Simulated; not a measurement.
# The cost of calculations on C3H2Cl2O

C3H2Cl2O (SMILES ClC1(Cl)C=CO1) has 8 atoms, and is taken here as neutral and with spin multiplicity 1. A run at the CCSD(T)/def2-TZVPP level (236 basis functions) took 2.9 min, on 4 threads of an Arm Neoverse V1. Every run below took under five minutes.

Neighbour distances: C–Cl 1.75 Å, C–O 1.39 to 1.45 Å, C–C 1.33 to 1.50 Å, C–H 1.07 to 1.08 Å. Single points, computed with an electronic-structure code. Hardware for each run: 4 threads of an Arm Neoverse V1.

| Method | Basis | Energy (hartree) | Correlation energy (hartree) | HOMO–LUMO gap (eV) | Dipole (D) | Wall time | Notes |
| --- | --- | --- | --- | --- | --- | --- | --- |
| LDA | def2-TZVPP (236 functions) | −1106.62378 | – | 4.19 | – | 1.3 s |  |
| revPBE-D4 | def2-TZVPP (236 functions) | −1110.97709 | – | 4.28 | – | 2.3 s |  |
| B97M-V | def2-TZVPP (236 functions) | −1110.91154 | – | 4.86 | – | 10 s |  |
| r²SCAN-D4 | def2-TZVPP (236 functions) | −1111.00703 | – | 4.71 | 2.34 | 6.0 s | also forces |
| HSE06-D4 | def2-TZVPP (236 functions) | −1110.63311 | – | 5.80 | – | 3.9 s |  |
| PBE0-D4 | def2-TZVPP (236 functions) | −1110.65831 | – | 6.59 | – | 3.6 s |  |
| r²SCANh-D4 | def2-TZVPP (236 functions) | −1110.99218 | – | 5.58 | – | 6.5 s |  |
| B2PLYP | def2-TZVPP (236 functions) | −1110.75827 | – | – | – | 6.5 s | 14 frozen orbitals |
| MP2 | def2-QZVPP (428 functions) | −1109.84179 | −1.17246 | – | – | 26 s | 14 frozen orbitals |
| RPA@PBE | def2-TZVPP (236 functions) | −1110.27268 | −1.70752 | – | – | 6.0 s | 14 frozen orbitals |
| CCSD(T) | def2-TZVPP (236 functions) | −1109.81022 | −1.17447 | – | – | 2.9 min | 14 frozen orbitals |

On like hardware and at like settings, B2PLYP/def2-TZVPP took about 5.0 times as long as LDA/def2-TZVPP, RPA@PBE/def2-TZVPP about 4.6 times and CCSD(T)/def2-TZVPP about 130 times. No ratio to LDA/def2-TZVPP is drawn for r²SCAN-D4/def2-TZVPP or MP2/def2-QZVPP, since the runs differ in settings.

The CCSD(T)/def2-TZVPP run was launched with `dft run in.yaml --threads 4 --pin off --events-out ev --progress --plain --max-ram 10444MiB`.

Times are wall-clock times, each measured once on a host shared with other jobs, which makes it rough. The times of the program are those of a development build of December 2026. Unless noted, its times include a search for a lower state from other starts. Results belong to these settings; their convergence is not shown here.
